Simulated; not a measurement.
Timings for C2H5NOSn: PBE, CCSD(T) and more

C2H5NOSn (SMILES C#C[O][SnH2][NH2]) has 10 atoms, and is taken here as neutral and with spin multiplicity 1. A run at the CCSD(T)/def2-TZVPP level (244 basis functions) took 4.7 min, on 4 threads of an Arm Neoverse V1. Every run below took under five minutes.

Neighbour distances include: Sn–O 2.03 Å, Sn–N 2.00 Å, C–O 1.28 Å, C–C 1.21 Å. Single points, run with an electronic-structure code. Settings: core potential. Each one ran with 4 threads of an Arm Neoverse V1.

Method     Basis                       Energy (hartree)  Correlation energy (hartree)  HOMO–LUMO gap (eV)  Dipole (D)  Wall time  Notes
PBE-D4     def2-TZVPP (244 functions)  −423.26585        –                             3.77                2.82        2.8 s      also forces
r²SCAN-D4  def2-TZVPP (244 functions)  −423.47750        –                             4.33                2.87        5.5 s      also forces
PBE0-D4    def2-TZVPP (244 functions)  −423.27834        –                             5.96                –           3.4 s
ωB97M-V    def2-TZVPP (244 functions)  −423.38566        –                             9.85                2.81        13 s       also forces
ωB97X-V    def2-TZVPP (244 functions)  −423.42375        –                             10.27               –           9.0 s
B2PLYP     def2-TZVPP (244 functions)  −423.14271        –                             –                   –           7.0 s      8 frozen orbitals
MP2        def2-QZVPP (460 functions)  −422.68504        −1.34674                      –                   –           23 s       8 frozen orbitals
CCSD(T)    def2-TZVPP (244 functions)  −422.46456        −1.13828                      –                   –           4.7 min    8 frozen orbitals

On like hardware and at like settings, r²SCAN-D4/def2-TZVPP took about 2.0 times as long as PBE-D4/def2-TZVPP, and ωB97M-V/def2-TZVPP about 4.6 times. No ratio to PBE-D4/def2-TZVPP is drawn for the other higher levels, since the runs differ in settings.

The CCSD(T)/def2-TZVPP run was launched with:
    dft run in.yaml --threads 4 --pin off --events-out ev --progress --plain --max-ram 10444MiB

Times are wall-clock times, each measured once on a shared host, where other jobs can slow it. The times of the program are those of a development build of December 2026. Unless noted, its times include a search for a lower state from other starts. The results hold for the settings shown, and need not be converged.
